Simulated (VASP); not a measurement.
# AlN (Fm-3m) in VASP: settings compared

AlN is run at these levels: PBEsol, PBE, TB-mBJ; tasks: elastic constants, band structure.

All numbers are computed with VASP 6.6.1; they aren't measurements. Logs are shortened: lines on timing, memory, paths and dates and some standing lists are left out, and cuts for length are marked.

## 1. The cell of the first run

It takes space group Fm-3m (No. 225, cubic). Conventional cell: a = 4.069 Å, b = 4.069 Å, c = 4.069 Å, α = 90.00°, β = 90.00°, γ = 90.00°. Within 2.7 Å of Al (site symmetry m-3m) lie 6 N at 2.03 Å. Within 2.7 Å of N (site symmetry m-3m) lie 6 Al at 2.03 Å.

## 2. Elastic constants, PBEsol

INCAR reads:

```
SYSTEM = AlN
PREC = Accurate
ENCUT = 600
EDIFF = 1E-8
ISMEAR = 0
SIGMA = 0.01
LREAL = .FALSE.
LASPH = .TRUE.
NELM = 100
ALGO = Normal
ISIF = 3
LWAVE = .FALSE.
LCHARG = .FALSE.
GGA = PS
NBANDS = 11
IBRION = 6
NFREE = 2
POTIM = 0.015
NSW = 1
```

KPOINTS reads:

```
Automatic mesh
0
G
  8 8 8
  0 0 0
```

POSCAR reads:

```
AlN
1.0
    0.0000000000      2.0345180000      2.0345180000
    2.0345180000      0.0000000000      2.0345180000
    2.0345180000      2.0345180000      0.0000000000
Al N
1 1
Direct
    0.5000000000      0.5000000000      0.5000000000
    0.0000000000      0.0000000000      0.0000000000
```

Potentials or basis: VASP PAW PBE potentials, release 64 (Al, N).

Command:

```sh
$ cat potpaw_PBE.64/Al/POTCAR potpaw_PBE.64/N/POTCAR > POTCAR
$ mpirun -np 1 vasp_std > vasp.out
```

OUTCAR:

```text
SYSTEM = AlN
   PREC = Accurate
   ENCUT = 600
   EDIFF = 1E-8
   ISMEAR = 0
   LREAL = .FALSE.
   LASPH = .TRUE.
   NELM = 100
   ISIF = 3
   GGA = PS
   IBRION = 6
   NFREE = 2
   POTIM = 0.015
   NSW = 1

 ion  position               nearest neighbor table
   1  0.500  0.500  0.500-   2 2.03   2 2.03   2 2.03   2 2.03   2 2.03   2 2.03
   2  0.000  0.000  0.000-   1 2.03   1 2.03   1 2.03   1 2.03   1 2.03   1 2.03

  LATTYP: Found a face centered cubic cell.
 ALAT       =     4.0690360000

  Lattice vectors:

 A1 = (   0.0000000000,   2.0345180000,   2.0345180000)
 A2 = (   2.0345180000,   0.0000000000,   2.0345180000)
 A3 = (   2.0345180000,   2.0345180000,   0.0000000000)

Analysis of symmetry for initial positions (statically):
=====================================================================
 Subroutine PRICEL returns:
 Original cell was already a primitive cell.

 Routine SETGRP: Setting up the symmetry group for a
 face centered cubic supercell.

 Subroutine GETGRP returns: Found 48 space group operations
 (whereof 48 operations were pure point group operations)
 out of a pool of 48 trial point group operations.

The static configuration has the point symmetry O_h .

Analysis of symmetry for dynamics (positions and initial velocities):
=====================================================================
 Subroutine PRICEL returns:
 Original cell was already a primitive cell.

 Routine SETGRP: Setting up the symmetry group for a
 face centered cubic supercell.

 Subroutine GETGRP returns: Found 48 space group operations
 (whereof 48 operations were pure point group operations)
 out of a pool of 48 trial point group operations.

The dynamic configuration has the point symmetry O_h .

 Subroutine INISYM returns: Found 48 space group operations
 (whereof 48 operations are pure point group operations),
 and found     1 'primitive' translations

----------------------------------------------------------------------------------------

                                     Primitive cell

  volume of cell :      16.8428

  direct lattice vectors                    reciprocal lattice vectors
     0.000000000  2.034518000  2.034518000    -0.245758455  0.245758455  0.245758455
     2.034518000  0.000000000  2.034518000     0.245758455 -0.245758455  0.245758455
     2.034518000  2.034518000  0.000000000     0.245758455  0.245758455 -0.245758455

  length of vectors
     2.877242948  2.877242948  2.877242948     0.425666130  0.425666130  0.425666130

  position of ions in fractional coordinates (direct lattice)
     0.500000000  0.500000000  0.500000000
     0.000000000  0.000000000  0.000000000

  ion indices of the primitive-cell ions
   primitive index   ion index
                 1           1
                 2           2

----------------------------------------------------------------------------------------

 KPOINTS: Automatic mesh

Automatic generation of k-mesh.
 Grid dimensions read from file:
 generate k-points for:    8    8    8

 Generating k-lattice:

  Cartesian coordinates                     Fractional coordinates (reciprocal lattice)
    -0.030719807  0.030719807  0.030719807     0.125000000  0.000000000  0.000000000
     0.030719807 -0.030719807  0.030719807     0.000000000  0.125000000  0.000000000
[... 108 lines left out ...]

------------------------ aborting loop because EDIFF is reached ----------------------------------------

  FORCE on cell =-STRESS in cart. coord.  units (eV):
  Direction    XX          YY          ZZ          XY          YZ          ZX
  --------------------------------------------------------------------------------------
  -------------------------------------------------------------------------------------
  Total       -0.4964858     -0.4964858     -0.4964858     -0.0000000      0.0000000      0.0000000
  in kB      -47.2283567    -47.2283567    -47.2283567     -0.0000000      0.0000000      0.0000000
  external PRESSURE =     -47.2283567 kB  Pullay stress =       0.0000000 kB
[... 89 lines left out ...]
  FREE ENERGIE OF THE ION-ELECTRON SYSTEM (eV)
  ---------------------------------------------------
  free  energy   TOTEN  =       -15.4484421051 eV

  energy  without entropy=      -15.4484421051  energy(sigma->0) =      -15.44844211

 E-fermi :  10.0229     XC(G=0): -12.4335

 val. band max:        9.8723076670   @ k =   0.0000   0.0000   0.0000
 cond. band min:      14.2623192442   @ k =   0.5000   0.5000   0.0000
 fundamental gap:      4.3900115772
 Fermi energy:        10.0229020516

 k-point     1 :       0.0000    0.0000    0.0000
  band No.  band energies     occupation
      1      -7.6799      2.00000
      2       9.7611      2.00000
      3       9.8723      2.00000
      4       9.8723      2.00000
      5      15.4454      0.00000
      6      21.7846      0.00000
      7      21.7846      0.00000
      8      21.9856      0.00000
      9      26.9206      0.00000
     10      27.2462      0.00000
     11      27.7492      0.00000
[... 310 lines left out ...]
  band No.  band energies     occupation
      1      -3.8861      2.00000
      2       2.3791      2.00000
      3       6.1126      2.00000
      4       7.8560      2.00000
      5      18.0644      0.00000
      6      18.3064      0.00000
      7      21.9982      0.00000
      8      22.4823      0.00000
      9      27.7500      0.00000
     10      28.7256      0.00000
     11      32.1957      0.00000

 [... further k-points ...]

[... ionic steps 4 to 14 ...]

--------------------------------------- Ionic step       15  -------------------------------------------

 number of electron       7.9999999 magnetization

------------------------ aborting loop because EDIFF is reached ----------------------------------------
[... 67 lines left out ...]
--------------------------------------- Ionic step       17  -------------------------------------------

 number of electron       8.0000000 magnetization

 Free energy of the ion-electron system (eV)
  ---------------------------------------------------
  ext. energy  EPLUGINS =         0.00000000
  ---------------------------------------------------
  free energy    TOTEN  =       -15.44546284 eV

  energy without entropy =      -15.44546284  energy(sigma->0) =      -15.44546284

 E-fermi :   9.7112     XC(G=0): -12.3629

 val. band max:        9.6416810279   @ k =   0.0000   0.0000   0.0000
 cond. band min:      14.0152564900   @ k =   0.5000   0.5000   0.0000
 fundamental gap:      4.3735754621
 Fermi energy:         9.7111542907

 k-point     1 :       0.0000    0.0000    0.0000
  band No.  band energies     occupation
      1      -7.7369      2.00000
      2       9.6407      2.00000
      3       9.6417      2.00000
      4       9.6417      2.00000
      5      15.0400      0.00000
      6      21.6075      0.00000
      7      21.6076      0.00000
      8      21.6076      0.00000
      9      26.6337      0.00000
     10      27.1896      0.00000
     11      27.1905      0.00000
[... 351 lines left out ...]
  FREE ENERGIE OF THE ION-ELECTRON SYSTEM (eV)
  ---------------------------------------------------
  free  energy   TOTEN  =       -15.4454628398 eV

  energy  without entropy=      -15.4454628398  energy(sigma->0) =      -15.44546284

 INTERNAL STRAIN TENSORS FROM STRAINED CELLS
 ============================================

 INTERNAL STRAIN TENSOR FOR ION    1 for displacements in x,y,z  (eV/Angst):
          X           Y           Z          XY          YZ          ZX
  --------------------------------------------------------------------------------
  x     0.00000    -0.00000    -0.00000     0.00000     0.00000    -0.00000
  y     0.00000    -0.00000     0.00000     0.00000     0.00000     0.00000
  z     0.00000     0.00000    -0.00000     0.00000     0.00000     0.00000

 INTERNAL STRAIN TENSORS FROM DISPLACED ATOMS
 ============================================

 INTERNAL STRAIN TENSOR FOR ION    1 for displacements in x,y,z  (eV/Angst):
          X           Y           Z          XY          YZ          ZX
  --------------------------------------------------------------------------------
  x     0.00000     0.00000     0.00000     0.00000     0.00000     0.00000
  y     0.00000     0.00000     0.00000     0.00000     0.00000     0.00000
  z     0.00000     0.00000     0.00000     0.00000     0.00000     0.00000

 INTERNAL STRAIN TENSOR FOR ION    2 for displacements in x,y,z  (eV/Angst):
          X           Y           Z          XY          YZ          ZX
  --------------------------------------------------------------------------------
  x     0.00000     0.00000     0.00000     0.00000     0.00000     0.00000
  y     0.00000     0.00000     0.00000     0.00000     0.00000     0.00000
  z     0.00000     0.00000     0.00000     0.00000     0.00000     0.00000

 Eigenvectors and eigenvalues of the dynamical matrix
 ----------------------------------------------------

   1 f  =   13.312947 THz    83.647713 2PiTHz  444.072111 cm-1    55.057900 meV
             X         Y         Z           dx          dy          dz
      2.034518  2.034518  2.034518     0.000000   -0.584546    0.000000
      0.000000  0.000000  0.000000     0.000000    0.811360    0.000000
[... 21 lines left out ...]
   6 f/i=    0.000796 THz     0.005002 2PiTHz    0.026554 cm-1     0.003292 meV
             X         Y         Z           dx          dy          dz
      2.034518  2.034518  2.034518    -0.801969   -0.123088    0.000000
      0.000000  0.000000  0.000000    -0.577781   -0.088679    0.000000

--------------------------------------------------------------------------------------------------------

 ELASTIC MODULI CONTR FROM IONIC RELAXATION (kBar)
 Direction    XX          YY          ZZ          XY          YZ          ZX
 --------------------------------------------------------------------------------
 XX           0.0000      0.0000      0.0000      0.0000      0.0000      0.0000
 YY           0.0000      0.0000      0.0000      0.0000      0.0000      0.0000
 ZZ           0.0000      0.0000      0.0000      0.0000      0.0000      0.0000
 XY           0.0000      0.0000      0.0000      0.0000      0.0000      0.0000
 YZ           0.0000      0.0000      0.0000      0.0000      0.0000      0.0000
 ZX           0.0000      0.0000      0.0000      0.0000      0.0000      0.0000
 --------------------------------------------------------------------------------

 TOTAL ELASTIC MODULI (kBar)
 Direction    XX          YY          ZZ          XY          YZ          ZX
 --------------------------------------------------------------------------------
 XX        4209.9617   1636.9600   1636.9600     -0.0000      0.0000     -0.0000
 YY        1636.9600   4209.9617   1636.9600      0.0000      0.0000      0.0000
 ZZ        1636.9600   1636.9600   4209.9617      0.0000      0.0000     -0.0000
 XY          -0.0000      0.0000      0.0000   3039.9132      0.0000     -0.0000
 YZ           0.0000      0.0000      0.0000      0.0000   3039.9132     -0.0000
 ZX          -0.0000      0.0000     -0.0000     -0.0000     -0.0000   3039.9132
 --------------------------------------------------------------------------------
```

Run time: 81 s. Hardware: 1 thread of Intel Xeon Platinum 8488C (Sapphire Rapids), shared host; peak memory 0.18 GiB.

What came out:

- Elastic constants C11, C12, C44: 416, 159, 304 GPa
- Voigt bulk modulus: 245 GPa
- Highest phonon frequency at Γ, LO-TO splitting left out: 444 cm⁻¹

Phonon frequencies in cm⁻¹ (negative: imaginary):
```tsv
q point	frequencies
(0.000, 0.000, 0.000)	0 0 0 444 444 444
```

Elastic tensor in Voigt notation (GPa, in the Cartesian axes of the cell as first typed):
```
416 159 159   0   0   0
159 416 159   0   0   0
159 159 416   0   0   0
  0   0   0 304   0   0
  0   0   0   0 304   0
  0   0   0   0   0 304
```

Clamped-ion elastic tensor (GPa):
```
416 159 159   0   0   0
159 416 159   0   0   0
159 159 416   0   0   0
  0   0   0 304   0   0
  0   0   0   0 304   0
  0   0   0   0   0 304
```

Note on the elastic constants: the cell is under a tension of 4.7 GPa (a pressure of −4.7 GPa), the mean of the first three numbers on OUTCAR's first "in kB" line. With IBRION = 6, VASP's tables follow a convention in which the nine constants of the upper-left block (C11, C12, …, C33) lack the cell's pressure, while stability, moduli and sound speeds follow from the slopes of stress against strain, which include it. So 4.7 GPa was taken from those nine, and the others, such as C44, are unchanged. That makes C11 416 GPa in place of 421, and the Voigt bulk modulus 245 GPa in place of 249. The table in the OUTCAR excerpt is as VASP printed it.

Caveat: the cell is under stress, which shifts elastic constants; the PAW data sets were made with another functional, which shifts forces and pressure a little.

## 3. Band structure, PBE

INCAR reads:

```
GGA = PE
ISMEAR = 0
SIGMA = 0.03
LWAVE = False
LCHARG = False
NBANDS = 16
PREC = Accurate
LASPH = True
LREAL = False
ALGO = Normal
EDIFF = 1E-6
NELM = 120
GGA_COMPAT = False
ENCUT = 460
EFERMI = MIDGAP
```

KPOINTS reads:

```
Automatic mesh
0
Gamma
  8 8 8
  0 0 0
```

KPOINTS_OPT reads:

```
path GXWKGLUWLK,UX
12
line-mode
reciprocal
 0.0000000000  0.0000000000  0.0000000000  G
 0.5000000000  0.0000000000  0.5000000000  X

 0.5000000000  0.0000000000  0.5000000000  X
 0.5000000000  0.2500000000  0.7500000000  W

 0.5000000000  0.2500000000  0.7500000000  W
 0.3750000000  0.3750000000  0.7500000000  K

 0.3750000000  0.3750000000  0.7500000000  K
 0.0000000000  0.0000000000  0.0000000000  G

 0.0000000000  0.0000000000  0.0000000000  G
 0.5000000000  0.5000000000  0.5000000000  L

 0.5000000000  0.5000000000  0.5000000000  L
 0.6250000000  0.2500000000  0.6250000000  U

 0.6250000000  0.2500000000  0.6250000000  U
 0.5000000000  0.2500000000  0.7500000000  W

 0.5000000000  0.2500000000  0.7500000000  W
 0.5000000000  0.5000000000  0.5000000000  L

 0.5000000000  0.5000000000  0.5000000000  L
 0.3750000000  0.3750000000  0.7500000000  K

 0.6250000000  0.2500000000  0.6250000000  U
 0.5000000000  0.0000000000  0.5000000000  X
```

POSCAR is that of step 2.

Potentials or basis: VASP PAW PBE potentials, release 64 (Al, N).

Command:

```sh
$ cat potpaw_PBE.64/Al/POTCAR potpaw_PBE.64/N/POTCAR > POTCAR
$ mpirun -np 1 vasp_std > vasp.out
```

Wall time 26 s (1 thread of Intel Xeon Platinum 8488C (Sapphire Rapids), shared host); peak memory 0.13 GiB.

It converged, with:

- Free energy: -14.5475 eV
- Pressure: -0.8 GPa
- Band gap on the k mesh: 4.42 eV (least direct gap 5.40 eV)
- Band gap along the path: 4.42 eV (least direct gap 5.40 eV)

Levels at the corners of the path, in eV from the valence-band top:
| point | band 2 | band 3 | band 4 | band 5 | band 6 | band 7 |
| --- | --- | --- | --- | --- | --- | --- |
| Γ | 0.00 | 0.00 | 0.00 | 5.40 | 12.10 | 12.10 |
| X | -7.26 | -2.75 | -2.75 | 4.42 | 5.33 | 13.82 |
| X | -7.26 | -2.75 | -2.75 | 4.42 | 5.33 | 13.82 |
| W | -5.60 | -5.60 | -3.86 | 7.90 | 10.61 | 10.61 |
| W | -5.60 | -5.60 | -3.86 | 7.90 | 10.61 | 10.61 |
| K | -6.41 | -5.38 | -2.25 | 5.73 | 9.14 | 12.61 |
| K | -6.41 | -5.38 | -2.25 | 5.73 | 9.14 | 12.61 |
| Γ | 0.00 | 0.00 | 0.00 | 5.40 | 12.10 | 12.10 |
| Γ | 0.00 | 0.00 | 0.00 | 5.40 | 12.10 | 12.10 |
| L | -8.19 | -1.04 | -1.04 | 6.01 | 10.84 | 10.84 |
| L | -8.19 | -1.04 | -1.04 | 6.01 | 10.84 | 10.84 |
| U | -6.41 | -5.38 | -2.25 | 5.73 | 9.14 | 12.61 |
| U | -6.41 | -5.38 | -2.25 | 5.73 | 9.14 | 12.61 |
| W | -5.60 | -5.60 | -3.86 | 7.90 | 10.61 | 10.61 |
| W | -5.60 | -5.60 | -3.86 | 7.90 | 10.61 | 10.61 |
| L | -8.19 | -1.04 | -1.04 | 6.01 | 10.84 | 10.84 |
| L | -8.19 | -1.04 | -1.04 | 6.01 | 10.84 | 10.84 |
| K | -6.41 | -5.38 | -2.25 | 5.73 | 9.14 | 12.61 |
| U | -6.41 | -5.38 | -2.25 | 5.73 | 9.14 | 12.61 |
| X | -7.26 | -2.75 | -2.75 | 4.42 | 5.33 | 13.82 |

Caveat: the cutoff is under 1.25 times the usual one of these potentials, so pressure, stress and relaxed cells hold a basis-set (Pulay) error.

## 4. Band structure, PBE

INCAR reads:

```
GGA = PE
ISMEAR = 0
SIGMA = 0.03
LWAVE = False
LCHARG = False
NBANDS = 26
PREC = Accurate
LASPH = True
LREAL = False
ALGO = Normal
EDIFF = 1E-7
NELM = 120
GGA_COMPAT = False
ENCUT = 640
EFERMI = MIDGAP
```

KPOINTS reads:

```
Automatic mesh
0
Gamma
  12 12 12
  0 0 0
```

KPOINTS_OPT: that of step 3 with these lines changed.

```diff
@@ -1,3 +1,3 @@
 path GXWKGLUWLK,UX
-12
+32
 line-mode
```

POSCAR is that of step 3.

Command:

```sh
$ cat potpaw_PBE.64/Al/POTCAR potpaw_PBE.64/N/POTCAR > POTCAR
$ mpirun -np 1 vasp_std > vasp.out
```

Run time: 2.7 min. Hardware: 1 thread of Intel Xeon Platinum 8488C (Sapphire Rapids), shared host; peak memory 0.18 GiB.

It converged, with:

- Free energy: -14.5493 eV
- Pressure: -0.2 GPa
- Band gap on the k mesh: 4.42 eV (least direct gap 5.41 eV)
- Band gap along the path: 4.42 eV (least direct gap 5.41 eV)

Levels at the corners of the path, in eV from the valence-band top:
```
point  band 1  band 2  band 3  band 4  band 5  band 6  band 7  band 8  band 9
    Γ  -17.38    0.00    0.00    0.00    5.41   12.11   12.11   12.11   17.19
    X  -13.24   -7.26   -2.75   -2.75    4.42    5.33   13.82   16.95   16.95
    X  -13.24   -7.26   -2.75   -2.75    4.42    5.33   13.82   16.95   16.95
    W  -13.09   -5.60   -5.60   -3.86    7.90   10.61   10.61   12.03   19.02
    W  -13.09   -5.60   -5.60   -3.86    7.90   10.61   10.61   12.03   19.02
    K  -13.22   -6.41   -5.37   -2.25    5.73    9.14   12.61   14.46   16.01
    K  -13.22   -6.41   -5.37   -2.25    5.73    9.14   12.61   14.46   16.01
    Γ  -17.38    0.00    0.00    0.00    5.41   12.11   12.11   12.11   17.19
    Γ  -17.38    0.00    0.00    0.00    5.41   12.11   12.11   12.11   17.19
    L  -14.20   -8.18   -1.04   -1.04    6.02   10.85   10.85   13.02   15.89
    L  -14.20   -8.18   -1.04   -1.04    6.02   10.85   10.85   13.02   15.89
    U  -13.22   -6.41   -5.37   -2.25    5.73    9.14   12.61   14.46   16.01
    U  -13.22   -6.41   -5.37   -2.25    5.73    9.14   12.61   14.46   16.01
    W  -13.09   -5.60   -5.60   -3.86    7.90   10.61   10.61   12.03   19.02
    W  -13.09   -5.60   -5.60   -3.86    7.90   10.61   10.61   12.03   19.02
    L  -14.20   -8.18   -1.04   -1.04    6.02   10.85   10.85   13.02   15.89
    L  -14.20   -8.18   -1.04   -1.04    6.02   10.85   10.85   13.02   15.89
    K  -13.22   -6.41   -5.37   -2.25    5.73    9.14   12.61   14.46   16.01
    U  -13.22   -6.41   -5.37   -2.25    5.73    9.14   12.61   14.46   16.01
    X  -13.24   -7.26   -2.75   -2.75    4.42    5.33   13.82   16.95   16.95
```

[end of part 1 of 2]
